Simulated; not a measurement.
What PBE and CCSDT(Q) cost for CHBN

CHBN has 4 atoms, and is taken here with a charge of +1 and with spin multiplicity 3, which need not be its ground state. A run at the CCSDT(Q)/cc-pVDZ level (47 basis functions) finished in 2.2 min, on 1 thread of an AMD EPYC. Every run below took under five minutes.

Neighbour distances: C–N 1.25 Å, B–N 1.28 Å, B–H 1.17 Å. Single points, run with an electronic-structure code. Each run used 1 thread of an AMD EPYC.

Method            Basis                    Energy (hartree)  Correlation energy (hartree)  Wall time  Notes
LDA               cc-pVDZ (47 functions)   −116.67273        –                             2.7 s      unrestricted
PBE               cc-pVDZ (47 functions)   −117.62406        –                             4.5 s      unrestricted
r²SCAN            cc-pVDZ (47 functions)   −117.71646        –                             5.5 s      unrestricted
HF                cc-pVDZ (47 functions)   −117.14291        –                             1.6 s      unrestricted
B3LYP             cc-pVDZ (47 functions)   −117.78145        –                             2.3 s      unrestricted
PBE0              cc-pVDZ (47 functions)   −117.63182        –                             2.7 s      unrestricted
ωB97M-V           cc-pVDZ (47 functions)   −117.73364        –                             6.5 s      unrestricted
B2PLYP            cc-pVDZ (47 functions)   −117.66129        –                             6.5 s      3 frozen orbitals; unrestricted
MP2               def2-SVP (47 functions)  −117.31716        −0.28422                      5.5 s      3 frozen orbitals; restricted open-shell; also forces
RPA@PBE           cc-pVDZ (47 functions)   −117.59178        −0.48085                      6.0 s      3 frozen orbitals; unrestricted
SC-NEVPT2(10,10)  cc-pVDZ (47 functions)   −117.41286        –                             65 s       frozen core; restricted open-shell
CCSD(T)           cc-pVDZ (47 functions)   −117.45380        −0.31088                      13 s       3 frozen orbitals; unrestricted
CCSDT(Q)          cc-pVDZ (47 functions)   −117.45677        −0.31386                      2.2 min    3 frozen orbitals; unrestricted

No ratio to PBE/cc-pVDZ is drawn for the higher levels, because of different settings or searches for a lower state. ⟨S²⟩ of the unrestricted determinant reaches 2.18, against 2.00 for a pure spin state. CCSDT(Q)/cc-pVDZ lies 2.97 millihartree below CCSD(T)/cc-pVDZ.

The CCSDT(Q)/cc-pVDZ run was launched with:
    dft run in.yaml --threads 1 --pin off --events-out ev --progress --plain --max-ram 2393MiB

Each time is the wall time of a single run on a host shared with other jobs, which makes it rough. The times of the program are those of a development build of December 2026. Unless noted, its times include a search for a lower state from other starts. Results belong to these settings; their convergence is not shown here.
